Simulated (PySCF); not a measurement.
# How long does PBE0 take for C7H12BN?

C7H12BN (SMILES CC[BH2-][n+]1ccccc1) has 21 atoms, and is taken here as neutral and with spin multiplicity 1. An NMR calculation at the PBE0/pcSseg-1 level (213 basis functions) needed 1.8 min in PySCF, on 1 thread of an Intel Xeon at 2.5 GHz. Every run below took under five minutes.

Neighbour distances include: C–N 1.34 Å, C–C 1.39 to 1.52 Å, B–N 1.61 Å, B–C 1.62 Å. NMR calculations, computed with PySCF 2.14.0 (with in-house routines). Settings: pcSseg-1 (213 functions); density fitting. Hardware for each run: 1 thread of an Intel Xeon at 2.5 GHz.
- KT2: 2.6 min; mean C shielding 82.8 ppm, mean H shielding 27.03 ppm, HOMO–LUMO gap 3.07 eV
- PBE0 (continuum solvent, methanol): 1.8 min; mean C shielding 76.4 ppm, mean H shielding 27.02 ppm, HOMO–LUMO gap 5.72 eV

No cost ratio is given, since the runs differ in settings.

Each time is the wall time of a single run on a shared host, where other jobs can slow it. The results hold for the settings shown, and need not be converged.
